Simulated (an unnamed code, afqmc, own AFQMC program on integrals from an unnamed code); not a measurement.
# What PBE and CCSDT(Q) cost for SiH3Cl

SiH3Cl has 5 atoms, and is taken here as neutral and with spin multiplicity 1. A run at the CCSDT(Q)/cc-pVTZ level (110 basis functions) needed 59 s in the unnamed code, on one NVIDIA H100 GPU and 1 thread of an AMD EPYC 7R13 (Zen 3). Every run below took under five minutes.

Neighbour distances: Cl–H 1.61 Å, Si–H 1.53 Å. No bond of normal length joins HCl and SiH2, which come within 1.89 Å. The geometry need not be a minimum. Single points, computed with the unnamed code. Settings: cc-pVTZ (110 functions).

| Method | Energy (hartree) | Correlation energy (hartree) | Wall time | Hardware | Notes |
| --- | --- | --- | --- | --- | --- |
| PBE | −751.08510 | – | 11 s | 1 thread, AMD EPYC 7R13 (Zen 3) | unrestricted |
| r²SCAN | −751.36223 | – | 13 s | 1 thread, AMD EPYC 7R13 (Zen 3) | unrestricted |
| HF | −750.10452 | – | 4.0 s | 1 thread, AMD EPYC 7R13 (Zen 3) | unrestricted |
| B3LYP | −751.46830 | – | 6.0 s | 1 thread, AMD EPYC 7R13 (Zen 3) | unrestricted |
| PBE0 | −751.14383 | – | 7.5 s | 1 thread, AMD EPYC 7R13 (Zen 3) | unrestricted |
| ωB97M-V | −751.36238 | – | 20 s | 1 thread, AMD EPYC 7R13 (Zen 3) | unrestricted |
| B2PLYP | −751.16375 | – | 11 s | 1 thread, AMD EPYC 7R13 (Zen 3) | 10 frozen orbitals; unrestricted |
| RPA@PBE | −750.67314 | −0.60928 | 17 s | 1 thread, AMD EPYC 7R13 (Zen 3) | 10 frozen orbitals; unrestricted |
| SC-NEVPT2(2,2) | −750.42424 | – | 14 s | 1 × NVIDIA H100 + 2 threads, AMD EPYC 7R13 (Zen 3) | frozen core |
| CCSD(T) | −750.47750 | −0.37297 | 21 s | 1 × NVIDIA H100 + 2 threads, AMD EPYC 7R13 (Zen 3) | 10 frozen orbitals; unrestricted |
| CCSDT(Q) | −750.48279 | −0.37825 | 59 s | 1 × NVIDIA H100 + 1 thread, AMD EPYC 7R13 (Zen 3) | 10 frozen orbitals; unrestricted |

No ratio to PBE is drawn for the higher levels, because of different hardware or settings or searches for a lower state. ⟨S²⟩ of the unrestricted determinant reaches 0.69, against 0.00 for a pure spin state. CCSDT(Q) lies 5.29 millihartree below CCSD(T). The T1 diagnostic reaches 0.095, so coupled cluster is less dependable here than usual. A busy host probably lengthened the runs of HF, SC-NEVPT2(2,2) and CCSD(T).

The geometry is the same as above. Single point, computed with afqmc (an in-house AFQMC program). Settings: cc-pVTZ (110 functions); unrestricted; 14 correlated electrons; integrals made beforehand. AFQMC/CISD (phaseless, with the CISD trial state; statistical error 0.31 millihartree) result: energy −750.48187 hartree.

The CCSDT(Q) run was launched with `dft run in.yaml --threads 1 --pin off --events-out ev --progress --plain --max-ram 24576MiB --backend cuda --devices 0, --max-vram 18GiB`.

Times are wall-clock times, each measured once on a shared host, where other jobs can slow it. Other jobs may have used the GPU too. The times of the unnamed code are those of a development build of December 2026. Unless noted, its times include a search for a lower state from other starts. The results hold for the settings shown, and need not be converged.
